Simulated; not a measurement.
Timings for NaMg: PBE, full CI and more

NaMg has 2 atoms, and is taken here as neutral and with spin multiplicity 4, which need not be its ground state. A run at the full CI/aug-cc-pVTZ level (100 basis functions) needed 12 s, on 1 thread of an Arm Neoverse V2.

Neighbour distances: Na–Mg 3.24 Å. Single points, run with an electronic-structure code. Settings: aug-cc-pVTZ (100 functions). Each run used 1 thread of an Arm Neoverse V2.

Method   Energy (hartree)  Correlation energy (hartree)  Dipole (D)  Wall time  Notes
PBE      −362.03036        –                             –           18 s       unrestricted
r²SCAN   −362.21752        –                             3.20        33 s       unrestricted; also forces
HF       −361.40666        –                             –           5.0 s      unrestricted
B3LYP    −362.29801        –                             –           15 s       unrestricted
r²SCANh  −362.21228        –                             –           24 s       unrestricted
ωB97X-V  −362.18466        –                             –           44 s       unrestricted
B2PLYP   −362.03001        –                             –           16 s       10 frozen orbitals; unrestricted
RPA@PBE  −361.46483        −0.06856                      –           25 s       10 frozen orbitals; unrestricted
CCSD(T)  −361.42066        −0.01398                      –           41 s       10 frozen orbitals; unrestricted; also forces
CCSDT    −361.42080        −0.01412                      –           63 s       10 frozen orbitals; unrestricted
full CI  −361.42072        –                             –           12 s       10 frozen orbitals; restricted open-shell

No ratio to PBE is drawn for the higher levels, because of different settings or searches for a lower state. CCSDT lies 0.14 millihartree below CCSD(T).

The full CI run was launched with:
    dft run in.yaml --threads 1 --pin off --events-out ev --progress --plain --max-ram 2393MiB

Each time is the wall time of a single run on a shared host, where other jobs can slow it. The times of the program are those of a development build of December 2026. Unless noted, its times include a search for a lower state from other starts. Results belong to these settings; their convergence is not shown here.
